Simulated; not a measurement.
The cost of calculations on W18S35Cl

The system is a supercell of composition W18S35Cl. A run at the HSE06 level (54 atoms, 1×1×1 shifted k mesh) needed 4.6 min, on 8 threads of an Intel Xeon Platinum 8488C (Sapphire Rapids), building on an earlier run. Every run below took under five minutes.

Cell: 54 atoms, edges of 9.381, 9.381 and 12.165 Å, angles of 90°, 90° and 120°, 17.17 Å³ per atom. Single points with forces, run with an electronic-structure code. Settings: a 1×1×1 shifted k mesh; spin-polarised; total moment held. Hardware for each run: 8 threads of an Intel Xeon Platinum 8488C (Sapphire Rapids).

Method  Basis                         Gap (eV)  Largest force (eV/Å)  Net moment (μB)  Wall time  Notes
PBE     PAW (an earlier set), 550 eV  0.10      0.014                 1.00             20 s
r²SCAN  PAW (an earlier set), 500 eV  0.20      0.312                 1.00             40 s
HSE06   PAW (an earlier set), 420 eV  –         0.555                 –                4.6 min    started from an earlier run; also populations, field gradients and analysis of states

No ratio to PBE is drawn for r²SCAN or HSE06, since the runs differ in settings. At one k point in this cell, the results of HSE06 may be off.

The HSE06 run was launched with:
    dft run input.yaml --threads 8 --pin off --max-ram 18841MiB --backend cpu --events-out ev --progress --plain --runs-dir out

Times are wall-clock times, each measured once on a shared host, where other jobs can slow it. The program was a development build of December 2026, and later builds may differ in speed. With spin, its times can include a search for a lower state. Gaps lie between the cell's highest filled and lowest empty level on the k mesh. The 1×1×1 mesh is coarse, and a denser one would cost more. Results belong to these settings; their convergence is not shown here.
